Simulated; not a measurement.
# How long does CCSD(T) take for C2H9NOSi?

C2H9NOSi (SMILES CN(C)[SiH2]O) has 14 atoms, and is taken here as neutral and with spin multiplicity 1. A run at the CCSD(T)/def2-TZVPP level (292 basis functions) finished in 3.9 min, on 4 threads of an AMD EPYC 7R13 (Zen 3). Every run below took under five minutes.

Neighbour distances include: Si–O 1.65 Å, Si–N 1.71 Å, C–N 1.44 Å, Si–H 1.48 to 1.49 Å. Single points, computed with an electronic-structure code. Each one ran with 4 threads of an AMD EPYC 7R13 (Zen 3).

| Method | Basis | Energy (hartree) | Correlation energy (hartree) | HOMO–LUMO gap (eV) | Dipole (D) | Wall time | Notes |
| --- | --- | --- | --- | --- | --- | --- | --- |
| BLYP-D4 | def2-TZVPP (292 functions) | −501.18775 | – | 4.91 | – | 2.0 s |  |
| revPBE-D4 | def2-TZVPP (292 functions) | −501.15092 | – | 5.04 | – | 2.2 s |  |
| B97M-V | def2-TZVPP (292 functions) | −501.14801 | – | 5.55 | – | 7.5 s |  |
| r²SCAN-D4 | def2-TZVPP (292 functions) | −501.10991 | – | 5.76 | 1.95 | 4.1 s | also forces |
| HF | pcseg-2 (280 functions) | −499.37047 | – | – | – | 1.7 s |  |
| HSE06-D4 | def2-TZVPP (292 functions) | −500.87541 | – | 6.37 | – | 3.3 s |  |
| LC-ωPBE | def2-TZVPP (292 functions) | −501.04222 | – | 11.96 | – | 2.7 s |  |
| PBE0-D4 | def2-TZVPP (292 functions) | −500.89419 | – | 7.14 | – | 3.0 s |  |
| PBE-QIDH | def2-TZVPP (292 functions) | −500.77771 | – | – | – | 6.0 s | 9 frozen orbitals |
| MP2 | pcseg-2 (280 functions) | −500.29244 | −0.92196 | – | – | 13 s | 9 frozen orbitals; also forces |
| RPA@PBE | def2-TZVPP (292 functions) | −500.86913 | −1.54537 | – | – | 6.5 s | 9 frozen orbitals |
| CCSD(T) | def2-TZVPP (292 functions) | −500.39957 | −1.01619 | – | – | 3.9 min | 9 frozen orbitals |

At the same numerical settings on the same kind of machine, PBE-QIDH/def2-TZVPP took about 3.0 times as long as BLYP-D4/def2-TZVPP, RPA@PBE/def2-TZVPP about 3.2 times and CCSD(T)/def2-TZVPP about 120 times. No ratio to BLYP-D4/def2-TZVPP is drawn for r²SCAN-D4/def2-TZVPP or MP2/pcseg-2, since the runs differ in settings.

The CCSD(T)/def2-TZVPP run was launched with `dft run in.yaml --threads 4 --pin off --events-out ev --progress --plain --max-ram 10444MiB`.

Times are wall-clock times, each measured once on a host shared with other jobs, which makes it rough. The times of the program are those of a development build of December 2026. Unless noted, its times include a search for a lower state from other starts. The results hold for the settings shown, and need not be converged.
